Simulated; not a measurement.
# Timings for AlBSiN2H6: PBE0 and B3LYP

AlBSiN2H6 (SMILES [NH2][Al]1[BH]N[SiH2]1) has 11 atoms, and is taken here as neutral and with spin multiplicity 1. A geometry optimisation at the B3LYP/def2-SVP level (108 basis functions) took 44 s, on 2 threads of an Arm Neoverse V1. Every run below took under a minute.

Neighbour distances at the start include: Al–Si 2.25 Å, Si–N 1.73 Å, Al–N 1.89 Å, Al–B 2.13 Å. Geometry optimisation, computed with an electronic-structure code. Settings: def2-SVP (108 functions). B3LYP took 44 s on 2 threads of an Arm Neoverse V1. Result: energy −669.71670 hartree, dipole 1.50 D.

Neighbour distances at the start include: Al–Si 2.47 Å, Si–N 1.83 Å, Al–N 1.79 Å, Al–B 2.13 Å. Geometry optimisation, computed with an electronic-structure code. Settings: def2-SVP (108 functions). PBE0-D4 took 38 s on 1 thread of an Arm Neoverse V1. Result: energy −669.28030 hartree, dipole 1.44 D.

The B3LYP run was launched with `dft run input.yaml --threads 2 --pin off --max-ram 3072MiB --backend cpu --events-out ev --progress --plain --runs-dir out`.

Each time is the wall time of a single run on a host shared with other jobs, which makes it rough. The program was a development build of December 2026, and later builds may differ in speed. Unless noted, its times include a search for a lower state from other starts. Results belong to these settings; their convergence is not shown here.
